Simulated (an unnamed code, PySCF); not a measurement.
# How long does CCSD(T) take for C3H5ClO?

C3H5ClO (SMILES C=C(Cl)OC) has 10 atoms, and is taken here as neutral and with spin multiplicity 1. A run at the CCSD(T)/def2-TZVPP level (236 basis functions) finished in 1.7 min in the unnamed code, on 4 threads of an Arm Neoverse V2.

Neighbour distances: C–Cl 1.75 Å, C–O 1.34 to 1.42 Å, C–C 1.32 Å, C–H 1.08 to 1.09 Å. Single points, run with the unnamed code. Hardware for each run: 4 threads of an Arm Neoverse V2.

| Method | Basis | Energy (hartree) | Correlation energy (hartree) | HOMO–LUMO gap (eV) | Dipole (D) | Wall time | Notes |
| --- | --- | --- | --- | --- | --- | --- | --- |
| PBE-D4 | def2-TZVPP (236 functions) | −652.38809 | – | 5.02 | 1.42 | 1.9 s | also forces |
| r²SCAN-D4 | def2-TZVPP (236 functions) | −652.66645 | – | 5.47 | 1.48 | 3.8 s | also forces |
| PBE0-D4 | def2-TZVPP (236 functions) | −652.43429 | – | 7.22 | – | 2.1 s |  |
| ωB97M-V | def2-TZVPP (236 functions) | −652.70103 | – | 11.55 | 1.40 | 8.5 s | also forces |
| ωB97X-V | def2-TZVPP (236 functions) | −652.67454 | – | 11.77 | – | 5.5 s |  |
| B2PLYP | def2-TZVPP (236 functions) | −652.51608 | – | – | – | 4.1 s | 9 frozen orbitals |
| MP2 | def2-QZVPP (448 functions) | −651.93655 | −0.99140 | – | – | 16 s | 9 frozen orbitals |
| CCSD(T) | def2-TZVPP (236 functions) | −651.92651 | −1.00286 | – | – | 1.7 min | 9 frozen orbitals |

With matching settings and hardware, r²SCAN-D4/def2-TZVPP took about 2.0 times as long as PBE-D4/def2-TZVPP, and ωB97M-V/def2-TZVPP about 4.5 times. No ratio to PBE-D4/def2-TZVPP is drawn for the other higher levels, since the runs differ in settings.

Another geometry was used too. Neighbour distances: C–Cl 1.74 Å, C–O 1.34 to 1.41 Å, C–C 1.32 Å, C–H 1.07 to 1.09 Å. NMR calculations with field gradients, run with PySCF 2.14.0 (with in-house routines). Settings: density fitting. Each one ran with 1 thread of an Arm Neoverse V1.

| Method | Basis | Mean C shielding (ppm) | Mean H shielding (ppm) | HOMO–LUMO gap (eV) | Notes |
| --- | --- | --- | --- | --- | --- |
| revPBE | STO-3G (34 functions) | 150.3 | 29.70 | 5.61 |  |
| PBE0 | pcSseg-1 (117 functions) | 84.0 | 27.65 | 7.20 | also fields on a grid |

The CCSD(T)/def2-TZVPP run was launched with `dft run in.yaml --threads 4 --pin off --events-out ev --progress --plain --max-ram 10444MiB`.

Times are wall-clock times, each measured once on a shared host, where other jobs can slow it. The times of the unnamed code are those of a development build of December 2026. Unless noted, its times include a search for a lower state from other starts. The results hold for the settings shown, and need not be converged.
